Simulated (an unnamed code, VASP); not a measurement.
How long does r²SCAN take for KTlSe2?

The system is a crystal of composition KTlSe2. A relaxation of cell and atoms at the r²SCAN+rVV10 level (8 atoms, 4×4×4 k mesh) took 94 s in the unnamed code, on 2 threads of an AMD EPYC 7R13 (Zen 3).

Starting cell: 8 atoms, space group I-42d, edges of 7.075 Å, angles of 114.7°, 114.7° and 99.5°, 33.32 Å³ per atom. Relaxation of cell and atoms, computed with the unnamed code. Settings: plane waves to 500 eV with PAW; a 4×4×4 k mesh; no spin polarisation. r²SCAN+rVV10 took 94 s on 2 threads of an AMD EPYC 7R13 (Zen 3). Result: relaxed volume 32.64 Å³/atom, gap 0.85 eV.

The cell is the same as at the start above. Single point with forces and stress, run with VASP 6.6.1. Settings: plane waves to 500 eV with PAW (K_sv, Se, Tl_d); a 6×6×6 k mesh; no spin polarisation; PBEsol. Result: gap 0.62 eV, pressure 0.0 GPa.

The r²SCAN+rVV10 run was launched with:
    dft run input.yaml --threads 2 --pin off --max-ram 29491MiB --backend cpu --events-out ev --progress --plain --runs-dir out

Each time is the wall time of a single run on a shared host, where other jobs can slow it. The unnamed code was a development build of December 2026, and later builds may differ in speed. Gaps are read on the k mesh, which can miss the band edges. Results belong to these settings; their convergence is not shown here.
